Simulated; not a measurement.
# Timings for CAlGa: PBE, CCSDT(Q) and more

CAlGa has 3 atoms, and is taken here as neutral and with spin multiplicity 3, which need not be its ground state. A run at the CCSDT(Q)/cc-pVDZ level (59 basis functions) finished in 1.7 min, on 1 thread of an Arm Neoverse V2. Every run below took under five minutes.

Neighbour distances: Ga–Al 2.69 Å, Ga–C 1.94 Å. Single points, computed with an electronic-structure code. Each one ran with 1 thread of an Arm Neoverse V2.

| Method | Basis | Energy (hartree) | Correlation energy (hartree) | Wall time | Notes |
| --- | --- | --- | --- | --- | --- |
| LDA | cc-pVDZ (59 functions) | −2200.69381 | – | 8.5 s | unrestricted |
| PBE | cc-pVDZ (59 functions) | −2204.66406 | – | 29 s | unrestricted |
| r²SCAN | cc-pVDZ (59 functions) | −2205.07347 | – | 68 s | unrestricted |
| HF | cc-pVDZ (59 functions) | −2202.84016 | – | 7.0 s | unrestricted |
| B3LYP | cc-pVDZ (59 functions) | −2205.20701 | – | 14 s | unrestricted |
| HSE06 | cc-pVDZ (59 functions) | −2204.71213 | – | 26 s | unrestricted |
| PBE0 | cc-pVDZ (59 functions) | −2204.71968 | – | 25 s | unrestricted |
| B2PLYP | cc-pVDZ (59 functions) | −2204.55570 | – | 22 s | 20 frozen orbitals; unrestricted |
| MP2 | def2-SVP (64 functions) | −2202.79406 | −0.28985 | 11 s | 15 frozen orbitals; unrestricted; also forces |
| RPA@PBE | cc-pVDZ (59 functions) | −2203.14118 | −0.38053 | 38 s | 20 frozen orbitals; unrestricted |
| SC-NEVPT2(4,6) | cc-pVDZ (59 functions) | −2202.98914 | – | 22 s | frozen core; restricted open-shell; density fitting |
| CCSD(T) | cc-pVDZ (59 functions) | −2203.04128 | −0.20112 | 40 s | 20 frozen orbitals; unrestricted |
| CCSDT | 6-31G (51 functions) | −2202.64779 | −0.13286 | 12 s | 20 frozen orbitals; unrestricted; no search from other starts |
| CCSDT(Q) | cc-pVDZ (59 functions) | −2203.04771 | −0.20754 | 1.7 min | 20 frozen orbitals; unrestricted |

No ratio to PBE/cc-pVDZ is drawn for the higher levels, because of different settings or searches for a lower state. ⟨S²⟩ of the unrestricted determinant reaches 2.95, against 2.00 for a pure spin state. CCSDT(Q)/cc-pVDZ lies 6.43 millihartree below CCSD(T)/cc-pVDZ. The T1 diagnostic reaches 0.083, so coupled cluster is less dependable here than usual.

The CCSDT(Q)/cc-pVDZ run was launched with `dft run in.yaml --threads 1 --pin off --events-out ev --progress --plain --max-ram 2393MiB`.

Each time is the wall time of a single run on a host shared with other jobs, which makes it rough. The program was a development build of December 2026, and later builds may differ in speed. Unless noted, its times include a search for a lower state from other starts. Results belong to these settings; their convergence is not shown here.
